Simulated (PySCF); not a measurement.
# What HCTH407 and PBE0 cost for C6H7N2

C6H7N2 (SMILES C=CCc1cn[n-]c1) has 15 atoms, and is taken here with a charge of −1 and with spin multiplicity 1. An NMR calculation at the PBE0/pcSseg-1 level (171 basis functions) needed 42 s in PySCF, on 1 thread of an Intel Xeon Platinum 8259CL (Cascade Lake). Every run below took under a minute.

Neighbour distances: N–N 1.34 Å, C–N 1.33 Å, C–C 1.32 to 1.50 Å, C–H 1.08 to 1.10 Å. NMR calculations, computed with PySCF 2.14.0 (with in-house routines). Settings: density fitting. Hardware for each run: 1 thread of an Intel Xeon Platinum 8259CL (Cascade Lake).

| Method | Basis | Mean C shielding (ppm) | Mean H shielding (ppm) | HOMO–LUMO gap (eV) | Wall time | Notes |
| --- | --- | --- | --- | --- | --- | --- |
| HCTH407 | 6-31G (86 functions) | 92.8 | 27.61 | 4.00 | 12 s | continuum solvent, acetone |
| PBE0 | pcSseg-1 (171 functions) | 73.1 | 26.60 | 5.07 | 42 s | also field gradients and fields on a grid |

No ratio is drawn from the two times, since the runs differ in settings.

Times are wall-clock times, each measured once on a shared host, where other jobs can slow it. Results belong to these settings; their convergence is not shown here.
